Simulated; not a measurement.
# The cost of calculations on C2H6B2

C2H6B2 has 10 atoms, and is taken here as neutral and with spin multiplicity 1. A run at the CCSD(T)/def2-TZVPP level (208 basis functions) finished in 77 s, on 2 threads of an Arm Neoverse V1. Every run below took under five minutes.

Neighbour distances: C–C 1.38 Å, B–C 1.45 to 1.59 Å, C–H 1.09 to 1.15 Å, B–H 1.18 to 1.23 Å. Single points, run with an electronic-structure code. Settings: def2-TZVPP (208 functions). Each one ran with 2 threads of an Arm Neoverse V1.

| Method | Energy (hartree) | Correlation energy (hartree) | HOMO–LUMO gap (eV) | Wall time | Notes |
| --- | --- | --- | --- | --- | --- |
| PBE-D4 | −129.23527 | – | – | 2.7 s |  |
| r²SCAN-D4 | −129.34282 | – | – | 5.5 s |  |
| B3LYP-D4 | −129.45135 | – | – | 3.0 s |  |
| PBE0-D4 | −129.25699 | – | 5.24 | 3.1 s |  |
| ωB97M-V | −129.35002 | – | – | 10 s |  |
| CCSD(T) | −129.09946 | −0.61105 | – | 77 s | 4 frozen orbitals |

At the same numerical settings on the same kind of machine, r²SCAN-D4 took about 2.1 times as long as PBE-D4, ωB97M-V about 3.8 times and CCSD(T) about 29 times.

The CCSD(T) run was launched with `dft run in.yaml --threads 2 --pin off --events-out ev --progress --plain --max-ram 4352MiB`.

Each time is the wall time of a single run on a shared host, where other jobs can slow it. The program was a development build of December 2026, and later builds may differ in speed. Unless noted, its times include a search for a lower state from other starts. Results belong to these settings; their convergence is not shown here.
